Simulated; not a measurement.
CH6GeSeSi: results and run times by method

CH6GeSeSi (SMILES [SiH3][GeH]1[CH2][Se]1) has 10 atoms, and is taken here as neutral and with spin multiplicity 1. A run at the CCSD(T)/def2-TZVPP level (253 basis functions) took 2.3 min, on 4 threads of an Intel Xeon Platinum 8488C (Sapphire Rapids).

Neighbour distances include: Ge–Se 2.34 Å, Ge–Si 2.36 Å, C–Se 1.99 Å, Ge–C 1.94 Å. Single points, run with an electronic-structure code. Each one ran with 4 threads of an Intel Xeon Platinum 8488C (Sapphire Rapids).

Method     Basis                       Energy (hartree)  Correlation energy (hartree)  HOMO–LUMO gap (eV)  Dipole (D)  Wall time  Notes
PBE-D4     def2-TZVPP (253 functions)  −4808.91090       –                             3.49                2.02        2.0 s      also forces
r²SCAN-D4  def2-TZVPP (253 functions)  −4809.71822       –                             3.87                2.18        3.4 s      also forces
PBE0-D4    def2-TZVPP (253 functions)  −4809.07792       –                             5.36                –           3.1 s
ωB97M-V    def2-TZVPP (253 functions)  −4809.48054       –                             9.27                2.32        10 s       also forces
ωB97X-V    def2-TZVPP (253 functions)  −4809.31766       –                             9.57                –           7.0 s
B2PLYP     def2-TZVPP (253 functions)  −4808.87664       –                             –                   –           5.0 s      24 frozen orbitals
MP2        def2-QZVPP (485 functions)  −4807.03565       −1.41334                      –                   –           23 s       24 frozen orbitals
CCSD(T)    def2-TZVPP (253 functions)  −4806.41933       −0.89649                      –                   –           2.3 min    24 frozen orbitals

With matching settings and hardware, r²SCAN-D4/def2-TZVPP took about 1.7 times as long as PBE-D4/def2-TZVPP, and ωB97M-V/def2-TZVPP about 4.9 times. No ratio to PBE-D4/def2-TZVPP is drawn for the other higher levels, since the runs differ in settings.

The CCSD(T)/def2-TZVPP run was launched with:
    dft run in.yaml --threads 4 --pin off --events-out ev --progress --plain --max-ram 10444MiB

Times are wall-clock times, each measured once on a host shared with other jobs, which makes it rough. The times of the program are those of a development build of December 2026. Unless noted, its times include a search for a lower state from other starts. Results belong to these settings; their convergence is not shown here.
